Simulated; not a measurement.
# How long does RPA@HF take for C2H5F2In?

C2H5F2In has 10 atoms, and is taken here with a charge of −1 and with spin multiplicity 2. A run at the RPA@HF/def2-SVP level (107 basis functions) took 4.0 s, on 4 threads of an Arm Neoverse V1.

Neighbour distances: In–F 1.94 to 1.95 Å, In–C 2.14 Å, C–C 1.52 Å, C–H 1.09 Å. Single points, computed with an electronic-structure code. Each one ran with 4 threads of an Arm Neoverse V1.

| Method | Basis | Energy (hartree) | Correlation energy (hartree) | Wall time | Notes |
| --- | --- | --- | --- | --- | --- |
| revPBE0-D3(BJ)-ATM | STO-3G (52 functions) | −5959.60796 | – | 1.3 s | restricted open-shell |
| RPA@HF | def2-SVP (107 functions) | −467.37056 | −0.85432 | 4.0 s | 8 frozen orbitals; unrestricted; core potential |

No ratio is drawn from the two times, since the runs differ in settings.

The RPA@HF/def2-SVP run was launched with `dft run in.yaml --threads 4 --pin off --events-out ev --progress --plain --max-ram 10444MiB`.

Times are wall-clock times, each measured once on a host shared with other jobs, which makes it rough. The times of the program are those of a development build of December 2026. Unless noted, its times include a search for a lower state from other starts. Results belong to these settings; their convergence is not shown here.
